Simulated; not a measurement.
C3H9N at 11 levels of theory: results, times and hardware

C3H9N has 13 atoms, and is taken here with a charge of +1 and with spin multiplicity 2. A run at the CCSD(T)/cc-pVDZ level (101 basis functions) took 1.9 min, on 1 thread of an Arm Neoverse V2. Every run below took under five minutes.

Neighbour distances: C–N 1.44 Å, C–H 1.09 to 1.11 Å. Single points, computed with an electronic-structure code. Settings: cc-pVDZ (101 functions); unrestricted. Each one ran with 1 thread of an Arm Neoverse V2.

Method   Energy (hartree)  Correlation energy (hartree)  Wall time  Notes
BLYP     −174.06731        –                             11 s
PBE      −173.92950        –                             11 s
r²SCAN   −174.06693        –                             21 s
HF       −173.01979        –                             4.2 s
B3LYP    −174.17335        –                             14 s
PBE0     −173.96119        –                             15 s
ωB97M-V  −174.05925        –                             1.8 min
B2PLYP   −173.96500        –                             18 s       4 frozen orbitals
MP2      −173.58852        −0.56873                      4.5 s      4 frozen orbitals
RPA@PBE  −173.96274        −0.98710                      21 s       4 frozen orbitals
CCSD(T)  −173.67016        −0.65037                      1.9 min    4 frozen orbitals

No ratio to PBE is drawn for the higher levels, because of different settings or searches for a lower state. MP2 gives 87 % of the correlation energy of CCSD(T).

The CCSD(T) run was launched with:
    dft run in.yaml --threads 1 --pin off --max-ram 3480MiB --events-out events.jsonl --progress --plain --runs-dir runs

Each time is the wall time of a single run on a shared host, where other jobs can slow it. The times of the program are those of a development build of December 2026. Unless noted, its times include a search for a lower state from other starts. Results belong to these settings; their convergence is not shown here.
